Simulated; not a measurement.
# Timings for In2SiNH2F: HF and r²SCAN

In2SiNH2F has 7 atoms, and is taken here as neutral and with spin multiplicity 1. A run at the r²SCAN-D4/def2-SVP level (108 basis functions) finished in 1.8 s, on 2 threads of an Intel Xeon 6975P-C (Granite Rapids). Every run below took under ten seconds.

Neighbour distances include: In–Si 3.03 Å, In–F 2.26 Å, In–N 2.56 Å, Si–N 1.64 Å. Single points, run with an electronic-structure code. Each run used 2 threads of an Intel Xeon 6975P-C (Granite Rapids).

| Method | Basis | Energy (hartree) | HOMO–LUMO gap (eV) | Wall time | Notes |
| --- | --- | --- | --- | --- | --- |
| r²SCAN-D4 | def2-SVP (108 functions) | −825.39998 | 1.73 | 1.8 s | no search from other starts; core potential |
| HF | STO-3G (75 functions) | −11804.08858 | – | 1.3 s |  |

No cost ratio is given, since the runs differ in settings.

The r²SCAN-D4/def2-SVP run was launched with `dft run input.yaml --threads 2 --pin off --max-ram 4350MiB --events-out events.jsonl --progress --plain --runs-dir runs`.

Each time is the wall time of a single run on a host shared with other jobs, which makes it rough. The program was a development build of December 2026, and later builds may differ in speed. Unless noted, its times include a search for a lower state from other starts. The results hold for the settings shown, and need not be converged.
